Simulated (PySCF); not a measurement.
# Timings for C6H12O: BHandHLYP and PBE0

C6H12O (SMILES C1CCCOCC1) has 19 atoms, and is taken here as neutral and with spin multiplicity 1. An NMR calculation at the PBE0/pcSseg-1 level (179 basis functions) needed 30 s in PySCF, on 1 thread of an Intel Xeon Platinum 8488C (Sapphire Rapids). Every run below took under a minute.

Neighbour distances: C–O 1.41 Å, C–C 1.53 to 1.54 Å, C–H 1.09 to 1.10 Å. NMR calculations with fields on a grid, run with PySCF 2.14.0 (with in-house routines). Settings: pcSseg-1 (179 functions); density fitting. Each run used 1 thread of an Intel Xeon Platinum 8488C (Sapphire Rapids).
- BHandHLYP: 20 s; mean C shielding 141.4 ppm, mean H shielding 29.64 ppm, HOMO–LUMO gap 10.77 eV
- PBE0 (also field gradients): 30 s; mean C shielding 140.9 ppm, mean H shielding 29.38 ppm, HOMO–LUMO gap 8.54 eV

No cost ratio is given, since the runs differ in settings.

Times are wall-clock times, each measured once on a host shared with other jobs, which makes it rough. The results hold for the settings shown, and need not be converged.
